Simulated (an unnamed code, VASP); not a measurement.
# How long does r²SCAN take for SrFeO2?

The system is a crystal of composition SrFeO2. A run at the r²SCAN+U level (8 atoms, 4×5×4 k mesh) finished in 18 min in VASP, with 1 MPI rank on an Intel Xeon Platinum 8375C (Ice Lake).

Cell: 4 atoms, space group P4/mmm, edges of 3.991, 3.991 and 3.475 Å, angles of 90°, 13.84 Å³ per atom. Single points with forces, stress and populations, run with the unnamed code. Settings: plane waves to 420 eV with PAW; a 5×5×6 k mesh; spin-polarised. Hardware for each run: 2 threads of an Arm Neoverse V1.

| Method | Gap (eV) | Pressure (GPa) | Net moment (μB) | Notes |
| --- | --- | --- | --- | --- |
| PBE | none | −3.7 | 3.29 |  |
| PBEsol+U | none | −12.5 | 0.00 | U = 6 eV on Fe; total moment held |

Another cell: 8 atoms, space group P4/mmm, edges of 5.320, 4.012 and 5.320 Å, angles of 90°, 82.1° and 90°, 14.06 Å³ per atom. Single point with forces, stress, populations and fields on a grid, computed with VASP 6.6.1. Settings: plane waves to 660 eV with PAW (Fe, O, Sr_sv); a 4×5×4 k mesh; spin-polarised. r²SCAN+U (U = 5.3 eV on Fe) took 18 min with 1 MPI rank on an Intel Xeon Platinum 8375C (Ice Lake). Result: gap 1.53 eV, pressure −0.8 GPa.

The time of r²SCAN+U includes a first step with PBE, which took 6.0 min.

Each step of the r²SCAN+U run was launched with `mpirun -np 1 vasp_std > vasp.out`.

Times are wall-clock times, each measured once on a host shared with other jobs, which makes it rough. Gaps are read on the k mesh, which can miss the band edges. The results hold for the settings shown, and need not be converged.
